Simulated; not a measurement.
# How long does PBE0 take for GeN3H7?

GeN3H7 has 11 atoms, and is taken here with a charge of +1 and with spin multiplicity 2. A run at the PBE0/def2-TZVPD level (228 basis functions) took 39 s, on 2 threads of an Intel Xeon Platinum 8259CL (Cascade Lake).

Neighbour distances: Ge–N 1.83 Å, Ge–H 1.55 Å, N–H 1.02 Å. Single point, computed with an electronic-structure code. Settings: def2-TZVPD (228 functions); unrestricted. PBE0 took 39 s on 2 threads of an Intel Xeon Platinum 8259CL (Cascade Lake). Result: energy −2244.80195 hartree.

Another geometry was used too. Neighbour distances: Ge–N 1.83 Å, Ge–H 1.54 Å, N–H 1.01 Å. Single point with forces, computed with an electronic-structure code. Settings: cc-pVTZ-DK (231 functions); unrestricted; scalar-relativistic. B97 took 26 s on 4 threads of an Intel Xeon Platinum 8259CL (Cascade Lake). Result: energy −2266.97668 hartree.

The PBE0/def2-TZVPD run was launched with `dft run input.yaml --threads 2 --pin off --max-ram 5220MiB --events-out events.jsonl --progress --plain --runs-dir runs`.

Each time is the wall time of a single run on a host shared with other jobs, which makes it rough. The program was a development build of December 2026, and later builds may differ in speed. Unless noted, its times include a search for a lower state from other starts. Results belong to these settings; their convergence is not shown here.
